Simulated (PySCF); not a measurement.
# Timings for C7H10O: ωB97X and PBE0

C7H10O (SMILES CC1=CCCCC1=O) has 18 atoms, and is taken here as neutral and with spin multiplicity 1. A TDDFT calculation at the PBE0/def2-SVPD level (243 basis functions) took 60 s in PySCF, on 1 thread of an Arm Neoverse V1. Every run below took under five minutes.

Neighbour distances: C–O 1.21 Å, C–C 1.34 to 1.52 Å, C–H 1.08 to 1.10 Å. TDDFT calculation with polarisability and fields on a grid, run with PySCF 2.14.0 (with in-house routines). Settings: def2-SVPD (243 functions); density fitting. PBE0 (6 singlets and 2 triplets) took 60 s on 1 thread of an Arm Neoverse V1. Result: lowest singlet excitation 3.73 eV, HOMO–LUMO gap 5.67 eV.

Another geometry was used too. Neighbour distances: C–O 1.22 Å, C–C 1.35 to 1.52 Å, C–H 1.10 to 1.11 Å. Single point, computed with PySCF 2.14.0 (with in-house routines). Settings: ma-def2-SVP (194 functions); density fitting. ωB97X-D3(BJ) took 12 s on 1 thread of an Arm Neoverse V2. Result: energy −347.90868 hartree, HOMO–LUMO gap 10.33 eV, dipole 3.70 D.

Each time is the wall time of a single run on a shared host, where other jobs can slow it. Results belong to these settings; their convergence is not shown here.
